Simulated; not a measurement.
# What HF and r²SCAN cost for C2H5BClGa

C2H5BClGa has 10 atoms, and is taken here as neutral and with spin multiplicity 1. A run at the r²SCAN-D4/def2-SVP level (117 basis functions) took 3.0 s, on 2 threads of an Arm Neoverse V1.

Neighbour distances include: Ga–Cl 2.46 Å, C–Cl 1.80 Å, C–C 1.51 Å, B–C 1.59 Å. Single points, computed with an electronic-structure code. Hardware for each run: 2 threads of an Arm Neoverse V1.
- r²SCAN-D4 (def2-SVP, 117 functions; no search from other starts): 3.0 s; energy −2488.49967 hartree
- HF (STO-3G, 47 functions): 1.5 s; energy −2457.42054 hartree

No cost ratio is given, since the runs differ in settings.

The r²SCAN-D4/def2-SVP run was launched with `dft run input.yaml --threads 2 --pin off --max-ram 4350MiB --events-out events.jsonl --progress --plain --runs-dir runs`.

Times are wall-clock times, each measured once on a shared host, where other jobs can slow it. The program was a development build of December 2026, and later builds may differ in speed. Unless noted, its times include a search for a lower state from other starts. The results hold for the settings shown, and need not be converged.
